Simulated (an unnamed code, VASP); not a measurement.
# The cost of calculations on Cd4Te3Se

The system is a crystal of composition Cd4Te3Se. A run at the HSE06 level (8 atoms, 4×4×2 k mesh) took 2.3 min in the unnamed code, on 8 threads of an Intel Xeon 6975P-C (Granite Rapids).

Cell: 8 atoms, space group Cm, edges of 4.520, 7.822 and 7.819 Å, angles of 99.7°, 90° and 106.8°, 32.57 Å³ per atom. Single points with forces and stress, run with the unnamed code. Settings: no spin polarisation.

| Method | Basis | k mesh | Gap (eV) | Pressure (GPa) | Largest force (eV/Å) | Wall time | Hardware | Notes |
| --- | --- | --- | --- | --- | --- | --- | --- | --- |
| PBEsol | PAW (an earlier set), 420 eV | 4×4×2 | 0.42 | 0.0 | 0.019 | 7.8 s | 3 threads, Intel Xeon at 2.3 GHz |  |
| r²SCAN | PAW (an earlier set), 500 eV | 8×8×6 | 1.01 | 1.4 | 0.024 | 1.7 min | 4 threads, Intel Xeon Platinum 8259CL (Cascade Lake) |  |
| HSE06 | PAW (an earlier set), 420 eV | 4×4×2 | 1.39 | 1.5 | 0.021 | 2.3 min | 8 threads, Intel Xeon 6975P-C (Granite Rapids) | also bands on a path |

No ratio to PBEsol is drawn for r²SCAN or HSE06, since the runs differ in hardware and settings. The gap is 0.97 eV wider with HSE06 than with PBEsol.

Starting cell: 8 atoms, space group Cm, edges of 4.507, 7.806 and 7.806 Å, angles of 99.6°, 90° and 106.8°, 32.36 Å³ per atom. Relaxations of cell and atoms, computed with VASP 6.6.1. Settings: a 6×6×4 k mesh; no spin polarisation. Hardware for each run: 1 MPI rank on an Intel Xeon (Emerald Rapids).

| Method | Basis | Relaxed volume (Å³/atom) | Gap (eV) |
| --- | --- | --- | --- |
| PBE | PAW (Cd, Se, Te), 500 eV | 34.57 | 0.40 |
| r²SCAN | PAW (Cd, Se, Te), 550 eV | 33.58 | 0.92 |

The HSE06 run was launched with `dft run input.yaml --threads 8 --pin off --max-ram 22528MiB --backend cpu --events-out ev --progress --plain --runs-dir out`.

Each time is the wall time of a single run on a shared host, where other jobs can slow it. The unnamed code was a development build of December 2026, and later builds may differ in speed. Gaps are read on the k mesh, which can miss the band edges. The results hold for the settings shown, and need not be converged.
